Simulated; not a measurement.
# Timings for C2H6BrNSi2: r²SCAN, CCSD(T) and more

C2H6BrNSi2 (SMILES C#C[SiH](Br)N[SiH3]) has 12 atoms, and is taken here as neutral and with spin multiplicity 1. A run at the CCSD(T)/def2-SVP level (140 basis functions) finished in 14 s, on 2 threads of an Intel Xeon 6975P-C (Granite Rapids).

Neighbour distances include: Si–Br 2.26 Å, Si–N 1.73 to 1.77 Å, Si–C 1.83 Å, C–C 1.23 Å. Single points, computed with an electronic-structure code. Each one ran with 2 threads of an Intel Xeon 6975P-C (Granite Rapids).

| Method | Basis | Energy (hartree) | Correlation energy (hartree) | Wall time | Notes |
| --- | --- | --- | --- | --- | --- |
| MP2 | def2-TZVPP (309 functions) | −3285.12050 | −1.02959 | 12 s | 22 frozen orbitals |
| CCSD(T) | def2-SVP (140 functions) | −3284.32899 | −0.91925 | 14 s | 22 frozen orbitals |

No ratio is drawn from the two times, since the runs differ in settings.

Another geometry was used too. Neighbour distances include: Si–Br 2.23 Å, Si–N 1.72 to 1.74 Å, Si–C 1.84 Å, C–C 1.20 Å. Single point, run with an electronic-structure code. Settings: def2-SVP (140 functions); no search from other starts. r²SCAN-D4 took 1.5 s on 2 threads of an Intel Xeon 6975P-C (Granite Rapids). Result: energy −3287.01004 hartree, HOMO–LUMO gap 5.54 eV.

The CCSD(T)/def2-SVP run was launched with `dft run input.yaml --threads 2 --pin off --max-ram 5220MiB --events-out events.jsonl --progress --plain --runs-dir runs`.

Each time is the wall time of a single run on a shared host, where other jobs can slow it. The times of the program are those of a development build of December 2026. Unless noted, its times include a search for a lower state from other starts. The results hold for the settings shown, and need not be converged.
